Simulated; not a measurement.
# NiHO2 at 2 levels of theory: results, times and hardware

The system is a crystal of composition NiHO2. A relaxation of cell and atoms at the r²SCAN level (4 atoms, 6×6×4 k mesh) needed 73 s, on 1 thread of an Arm Neoverse V2. Every run below took under five minutes.

Starting cell: 4 atoms, space group P3m1, edges of 2.979, 2.979 and 4.579 Å, angles of 90°, 90° and 120°, 8.80 Å³ per atom. Relaxations of cell and atoms, run with an electronic-structure code. Each one ran with 1 thread of an Arm Neoverse V2.
- PBE (plane waves to 420 eV with PAW; 18×18×10 mesh; no spin polarisation): 3.7 min; relaxed volume 8.54 Å³/atom, no gap
- r²SCAN (plane waves to 500 eV with PAW; 6×6×4 mesh; spin-polarised; also populations): 73 s; relaxed volume 8.22 Å³/atom, no gap, net moment 1.00 μB

No cost ratio is given, since the runs differ in settings.

The r²SCAN run was launched with `dft run input.yaml --threads 1 --pin off --max-ram 3072MiB --backend cpu --events-out ev --progress --plain --runs-dir out`.

Times are wall-clock times, each measured once on a host shared with other jobs, which makes it rough. The program was a development build of December 2026, and later builds may differ in speed. Some runs may not have reached the lowest state. The results hold for the settings shown, and need not be converged.
